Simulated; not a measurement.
# The cost of calculations on C6H4F2

C6H4F2 (SMILES Fc1ccccc1F) has 12 atoms, and is taken here as neutral and with spin multiplicity 3, which need not be its ground state. A run at the MP2/aug-pcseg-2 level (460 basis functions) needed 16 s, on one NVIDIA H100 GPU and 2 threads of an AMD EPYC 7R13 (Zen 3). Every run below took under five minutes.

Neighbour distances: C–F 1.33 Å, C–C 1.38 to 1.39 Å, C–H 1.08 Å. Single point with forces, computed with an electronic-structure code. Settings: aug-pcseg-2 (460 functions); unrestricted; density fitting. MP2 (8 frozen orbitals) took 16 s on one NVIDIA H100 GPU and 2 threads of an AMD EPYC 7R13 (Zen 3). Result: energy −429.76474 hartree, correlation energy −1.34196 hartree.

⟨S²⟩ of the unrestricted determinant reaches 2.32, against 2.00 for a pure spin state.

Another geometry was used too. Neighbour distances: C–F 1.34 Å, C–C 1.38 to 1.39 Å, C–H 1.08 Å. Single point, run with an electronic-structure code. Settings: def2-TZVP (272 functions); unrestricted. B3LYP-D4 took 2.5 min on 4 threads of an Intel Xeon at 2.5 GHz (Skylake/Cascade Lake). Result: energy −430.75223 hartree.

The MP2/aug-pcseg-2 run was launched with `dft run in.yaml --threads 2 --pin off --events-out ev --progress --plain --max-ram 22528MiB --backend cuda --devices 0, --max-vram 18GiB`.

Times are wall-clock times, each measured once on a host shared with other jobs, which makes it rough. Other jobs may have used the GPU too. The times of the program are those of a development build of December 2026. Unless noted, its times include a search for a lower state from other starts. The results hold for the settings shown, and need not be converged.
